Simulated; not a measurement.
# How long does r²SCAN take for CuIn3?

The system is a crystal of composition CuIn3. A relaxation of cell and atoms at the r²SCAN level (4 atoms, 4×4×4 k mesh) took 24 s, on 1 thread of an Arm Neoverse V2. Every run below took under five minutes.

Starting cell: 4 atoms, space group Fm-3m, edges of 5.243 Å, angles of 60°, 25.48 Å³ per atom. Relaxations of cell and atoms, computed with an electronic-structure code. Settings: no spin polarisation.

| Method | Basis | k mesh | Relaxed volume (Å³/atom) | Gap (eV) | Wall time | Hardware |
| --- | --- | --- | --- | --- | --- | --- |
| PBE | PAW, 420 eV | 12×12×12 | 23.19 | none | 95 s | 1 thread, Arm Neoverse V1 |
| r²SCAN | PAW, 500 eV | 4×4×4 | 21.83 | none | 24 s | 1 thread, Arm Neoverse V2 |

No ratio is drawn from the two times, since the runs differ in hardware and settings.

The r²SCAN run was launched with `dft run input.yaml --threads 1 --pin off --max-ram 2560MiB --backend cpu --events-out ev --progress --plain --runs-dir out`.

Each time is the wall time of a single run on a shared host, where other jobs can slow it. The times of the program are those of a development build of December 2026. Results belong to these settings; their convergence is not shown here.
